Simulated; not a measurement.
# C2H9FSi3 at 3 levels of theory: results, times and hardware

C2H9FSi3 (SMILES C=C[SiH2][SiH](F)[SiH3]) has 15 atoms, and is taken here as neutral and with spin multiplicity 1. A run at the CCSD(T)/def2-SVP level (141 basis functions) finished in 49 s, on 2 threads of an Intel Xeon at 2.5 GHz (Skylake/Cascade Lake).

Neighbour distances include: Si–Si 2.36 Å, Si–F 1.65 Å, Si–C 1.88 Å, C–C 1.35 Å. Single points, run with an electronic-structure code. Each run used 2 threads of an Intel Xeon at 2.5 GHz (Skylake/Cascade Lake).
- MP2 (def2-TZVPP, 345 functions; 18 frozen orbitals): 38 s; energy −1048.29478 hartree, correlation energy −0.94454 hartree
- CCSD(T) (def2-SVP, 141 functions; 18 frozen orbitals): 49 s; energy −1047.67540 hartree, correlation energy −0.85260 hartree

No ratio is drawn from the two times, since the runs differ in settings.

Another geometry was used too. Neighbour distances include: Si–Si 2.32 Å, Si–F 1.63 Å, Si–C 1.88 Å, C–C 1.32 Å. Single point, computed with an electronic-structure code. Settings: def2-SVP (141 functions); no search from other starts. r²SCAN-D4 took 2.3 s on 4 threads of an Arm Neoverse V1. Result: energy −1049.37540 hartree.

The CCSD(T)/def2-SVP run was launched with `dft run input.yaml --threads 2 --pin off --max-ram 5220MiB --events-out events.jsonl --progress --plain --runs-dir runs`.

Each time is the wall time of a single run on a host shared with other jobs, which makes it rough. The times of the program are those of a development build of December 2026. Unless noted, its times include a search for a lower state from other starts. The results hold for the settings shown, and need not be converged.
